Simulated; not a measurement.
C4H8N2 at 3 levels of theory: results, times and hardware

C4H8N2 (SMILES N=CCC=CN) has 14 atoms, and is taken here as neutral and with spin multiplicity 1. A run at the CCSD(T)/def2-SVP level (124 basis functions) needed 20 s, on 2 threads of an Intel Xeon at 2.7 GHz. Every run below took under a minute.

Neighbour distances: C–N 1.27 to 1.38 Å, C–C 1.35 to 1.52 Å, N–H 1.01 to 1.03 Å, C–H 1.10 to 1.11 Å. Single points, run with an electronic-structure code. Each run used 2 threads of an Intel Xeon at 2.7 GHz.

Method   Basis                       Energy (hartree)  Correlation energy (hartree)  Wall time  Notes
MP2      def2-TZVPP (298 functions)  −266.15895        −1.07031                      12 s       6 frozen orbitals
CCSD(T)  def2-SVP (124 functions)    −265.74982        −0.96252                      20 s       6 frozen orbitals

No ratio is drawn from the two times, since the runs differ in settings.

Another geometry was used too. Neighbour distances: C–N 1.25 to 1.38 Å, C–C 1.33 to 1.51 Å, N–H 1.01 to 1.02 Å, C–H 1.08 to 1.10 Å. Single point, computed with an electronic-structure code. Settings: def2-SVP (124 functions); no search from other starts. r²SCAN-D4 took 1.9 s on 2 threads of an Intel Xeon at 2.7 GHz. Result: energy −266.34151 hartree, HOMO–LUMO gap 4.36 eV.

The CCSD(T)/def2-SVP run was launched with:
    dft run input.yaml --threads 2 --pin off --max-ram 5220MiB --events-out events.jsonl --progress --plain --runs-dir runs

Each time is the wall time of a single run on a host shared with other jobs, which makes it rough. The times of the program are those of a development build of December 2026. Unless noted, its times include a search for a lower state from other starts. Results belong to these settings; their convergence is not shown here.
